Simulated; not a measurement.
# BeGa15N16H at 4 levels of theory: results, times and hardware

The system is a supercell of composition BeGa15N16H with a charge of +1 per cell. A run at the HSE06 level (33 atoms, 1×1×1 shifted k mesh) finished in 2.1 min, on 8 threads of an Arm Neoverse V1, building on an earlier run. Every run below took under five minutes.

Cell: 33 atoms, edges of 6.437, 6.437 and 10.487 Å, angles of 90°, 90° and 120°, 11.40 Å³ per atom. Single points with forces, computed with an electronic-structure code. Settings: a 1×1×1 shifted k mesh; spin-polarised; total moment held. Hardware for each run: 8 threads of an Arm Neoverse V1.
- LDA (plane waves to 420 eV with PAW (an earlier set)): 7.3 s; gap 0.13 eV, largest force 0.303 eV/Å, net moment 1.00 μB
- PBE (plane waves to 550 eV with PAW (an earlier set)): 12 s; gap 0.17 eV, largest force 0.024 eV/Å, net moment 1.00 μB
- r²SCAN (plane waves to 500 eV with PAW (an earlier set)): 16 s; gap 0.25 eV, largest force 0.400 eV/Å, net moment 1.00 μB
- HSE06 (plane waves to 420 eV with PAW (an earlier set); started from an earlier run; also populations, field gradients and analysis of states): 2.1 min; gap 0.73 eV, largest force 0.449 eV/Å, net moment 1.00 μB

No ratio to PBE is drawn for r²SCAN or HSE06, since the runs differ in settings. The gap is 0.60 eV wider with HSE06 than with LDA. At one k point in this cell, the results of HSE06 may be off.

The HSE06 run was launched with `dft run input.yaml --threads 8 --pin off --max-ram 19783MiB --backend cpu --events-out ev --progress --plain --runs-dir out`.

Times are wall-clock times, each measured once on a host shared with other jobs, which makes it rough. The program was a development build of December 2026, and later builds may differ in speed. With spin, its times can include a search for a lower state. Gaps lie between the cell's highest filled and lowest empty level on the k mesh. The 1×1×1 mesh is coarse, and a denser one would cost more. Results belong to these settings; their convergence is not shown here.
